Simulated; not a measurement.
# Sn2O6 at 4 levels of theory: results, times and hardware

Sn2O6 has 8 atoms, and is taken here with a charge of +1 and with spin multiplicity 2. A run at the CCSD(T)/def2-SVP level (136 basis functions) finished in 5.7 min, on 4 threads of an Arm Neoverse V1, building on an earlier run.

Neighbour distances: Sn–Sn 3.14 Å, Sn–O 2.01 to 2.35 Å, O–O 1.42 to 1.43 Å. Single points, run with an electronic-structure code. Settings: unrestricted; no search from other starts; core potential. Hardware for each run: 4 threads of an Arm Neoverse V1.

| Method | Basis | Energy (hartree) | Correlation energy (hartree) | Wall time | Notes |
| --- | --- | --- | --- | --- | --- |
| PBE-D4 | def2-TZVP (286 functions) | −879.23792 | – | 10 s | started from an earlier run |
| PBE0-D4 | def2-TZVP (286 functions) | −879.16251 | – | 26 s |  |
| ωB97X-V | def2-TZVP (286 functions) | −879.40852 | – | 1.8 min | started from an earlier run |
| CCSD(T) | def2-SVP (136 functions) | −876.26391 | −1.38823 | 5.7 min | 14 frozen orbitals; started from an earlier run |

No ratio to PBE-D4/def2-TZVP is drawn for PBE0-D4/def2-TZVP, ωB97X-V/def2-TZVP or CCSD(T)/def2-SVP, because of different settings or a start from an earlier run. The T1 diagnostic reaches 0.046, so coupled cluster is less dependable here than usual.

The CCSD(T)/def2-SVP run was launched with `dft run in.yaml --threads 4 --pin off --events-out ev --progress --plain --max-ram 8704MiB`.

Each time is the wall time of a single run on a host shared with other jobs, which makes it rough. The times of the program are those of a development build of December 2026. Results belong to these settings; their convergence is not shown here.
